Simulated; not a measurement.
# What B3LYP5 and B3LYP cost for C9H12

C9H12 has 21 atoms, and is taken here with a charge of −1 and with spin multiplicity 2. A run at the B3LYP/pcseg-2 level (438 basis functions) needed 92 s, on one NVIDIA H100 GPU and 2 threads of an AMD EPYC 7R13 (Zen 3). Every run below took under five minutes.

Neighbour distances: C–C 1.39 to 1.50 Å, C–H 1.09 Å. Single points, computed with an electronic-structure code. Settings: unrestricted. Hardware for each run: one NVIDIA H100 GPU and 2 threads of an AMD EPYC 7R13 (Zen 3).
- B3LYP (pcseg-2, 438 functions; also forces): 92 s; energy −350.28238 hartree
- B3LYP5 (def2-TZVPP, 447 functions): 34 s; energy −350.03222 hartree

No cost ratio is given, since the runs differ in settings.

The B3LYP/pcseg-2 run was launched with `dft run in.yaml --threads 2 --pin off --events-out ev --progress --plain --max-ram 22528MiB --backend cuda --devices 0, --max-vram 18GiB`.

Each time is the wall time of a single run on a shared host, where other jobs can slow it. Other jobs may have used the GPU too. The program was a development build of December 2026, and later builds may differ in speed. Unless noted, its times include a search for a lower state from other starts. The results hold for the settings shown, and need not be converged.
